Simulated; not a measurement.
ZnAlSiH3F at 2 levels of theory: results, times and hardware

ZnAlSiH3F has 7 atoms, and is taken here with a charge of +1 and with spin multiplicity 1. A run at the r²SCAN-D4/def2-SVP level (96 basis functions) took 6.0 s, on 1 thread of an Intel Xeon at 2.5 GHz (Skylake/Cascade Lake). Every run below took under ten seconds.

Neighbour distances include: Zn–Al 2.56 Å, Al–Si 2.53 Å, Al–F 1.65 Å, Si–H 1.48 Å. Single points, run with an electronic-structure code. Each run used 1 thread of an Intel Xeon at 2.5 GHz (Skylake/Cascade Lake).

Method     Basis                    Energy (hartree)  HOMO–LUMO gap (eV)  Wall time  Notes
r²SCAN-D4  def2-SVP (96 functions)  −2412.08281       1.87                6.0 s      no search from other starts
HF         STO-3G (44 functions)    −2381.50521       –                   6.6 s

No ratio is drawn from the two times, since the runs differ in settings.

The r²SCAN-D4/def2-SVP run was launched with:
    dft run input.yaml --threads 1 --pin off --max-ram 2610MiB --events-out events.jsonl --progress --plain --runs-dir runs

Times are wall-clock times, each measured once on a shared host, where other jobs can slow it. The program was a development build of December 2026, and later builds may differ in speed. Unless noted, its times include a search for a lower state from other starts. The results hold for the settings shown, and need not be converged.
